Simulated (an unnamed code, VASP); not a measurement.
# TaN: results and run times by method

The system is a crystal of composition TaN. A relaxation of cell and atoms at the r²SCAN level (2 atoms, 6×6×6 k mesh) finished in 16 s in the unnamed code, on 1 thread of an Arm Neoverse N1.

Starting cell: 2 atoms, space group P4/mmm, edges of 2.945, 2.945 and 3.181 Å, angles of 90°, 13.79 Å³ per atom. Relaxation of cell and atoms, run with the unnamed code. Settings: plane waves to 500 eV with PAW; a 6×6×6 k mesh; no spin polarisation. r²SCAN took 16 s on 1 thread of an Arm Neoverse N1. Result: relaxed volume 13.19 Å³/atom, no gap.

Starting cell: 4 atoms, space group P4/nmm, edges of 3.399, 3.399 and 4.977 Å, angles of 90°, 14.38 Å³ per atom. Relaxation of cell and atoms, computed with VASP 6.6.1. Settings: plane waves to 600 eV with PAW (N, Ta_pv); an 8×8×6 k mesh; no spin polarisation; LDA+U (U = 1 eV on Ta). Result: relaxed volume 12.90 Å³/atom, no gap.

The r²SCAN run was launched with `dft run input.yaml --threads 1 --pin off --max-ram 2560MiB --backend cpu --events-out ev --progress --plain --runs-dir out`.

Each time is the wall time of a single run on a host shared with other jobs, which makes it rough. The unnamed code was a development build of December 2026, and later builds may differ in speed. Results belong to these settings; their convergence is not shown here.
